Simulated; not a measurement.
# Timings for C3H7NaO2: HF and r²SCAN

C3H7NaO2 has 13 atoms, and is taken here as neutral and with spin multiplicity 1. A run at the r²SCAN-D4/def2-SVP level (120 basis functions) finished in 2.0 s, on 2 threads of an Intel Xeon Platinum 8488C (Sapphire Rapids). Every run below took under ten seconds.

Neighbour distances include: Na–O 1.88 to 2.17 Å, Na–C 2.33 to 3.02 Å, C–O 1.31 to 1.51 Å, C–C 1.53 Å. Single points, computed with an electronic-structure code. Each run used 2 threads of an Intel Xeon Platinum 8488C (Sapphire Rapids).

| Method | Basis | Energy (hartree) | Wall time | Notes |
| --- | --- | --- | --- | --- |
| r²SCAN-D4 | def2-SVP (120 functions) | −430.84372 | 2.0 s | no search from other starts |
| HF | STO-3G (41 functions) | −423.85136 | 0.24 s |  |

No cost ratio is given, since the runs differ in settings.

The r²SCAN-D4/def2-SVP run was launched with `dft run input.yaml --threads 2 --pin off --max-ram 4350MiB --events-out events.jsonl --progress --plain --runs-dir runs`.

Times are wall-clock times, each measured once on a shared host, where other jobs can slow it. The program was a development build of December 2026, and later builds may differ in speed. Unless noted, its times include a search for a lower state from other starts. The results hold for the settings shown, and need not be converged.
